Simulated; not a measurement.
# B2H4O at 8 levels of theory: results, times and hardware

B2H4O has 7 atoms, and is taken here with a charge of +1 and with spin multiplicity 2. A run at the CCSD(T)/def2-TZVPP level (149 basis functions) took 46 s, on 2 threads of an Arm Neoverse V2. Every run below took under a minute.

Neighbour distances: B–O 1.36 Å, B–B 1.67 Å, O–H 0.96 Å, B–H 1.20 to 1.21 Å. Single points, computed with an electronic-structure code. Settings: unrestricted. Each run used 2 threads of an Arm Neoverse V2.

| Method | Basis | Energy (hartree) | Correlation energy (hartree) | Wall time | Notes |
| --- | --- | --- | --- | --- | --- |
| PBE-D4 | def2-TZVPP (149 functions) | −126.82481 | – | 2.1 s |  |
| r²SCAN-D4 | def2-TZVPP (149 functions) | −126.91852 | – | 4.9 s |  |
| B3LYP-D4 | def2-TZVPP (149 functions) | −127.00858 | – | 2.5 s |  |
| PBE0-D4 | def2-TZVPP (149 functions) | −126.83206 | – | 2.3 s |  |
| ωB97M-V | def2-TZVPP (149 functions) | −126.92411 | – | 8.5 s |  |
| B2PLYP | def2-TZVPP (149 functions) | −126.88291 | – | 4.8 s | 3 frozen orbitals |
| MP2 | def2-QZVPP (291 functions) | −126.69896 | −0.44389 | 19 s | 3 frozen orbitals |
| CCSD(T) | def2-TZVPP (149 functions) | −126.70974 | −0.46099 | 46 s | 3 frozen orbitals |

No ratio to PBE-D4/def2-TZVPP is drawn for the higher levels, because of different settings or searches for a lower state.

The CCSD(T)/def2-TZVPP run was launched with `dft run in.yaml --threads 2 --pin off --events-out ev --progress --plain --max-ram 4352MiB`.

Each time is the wall time of a single run on a shared host, where other jobs can slow it. The program was a development build of December 2026, and later builds may differ in speed. Unless noted, its times include a search for a lower state from other starts. Results belong to these settings; their convergence is not shown here.
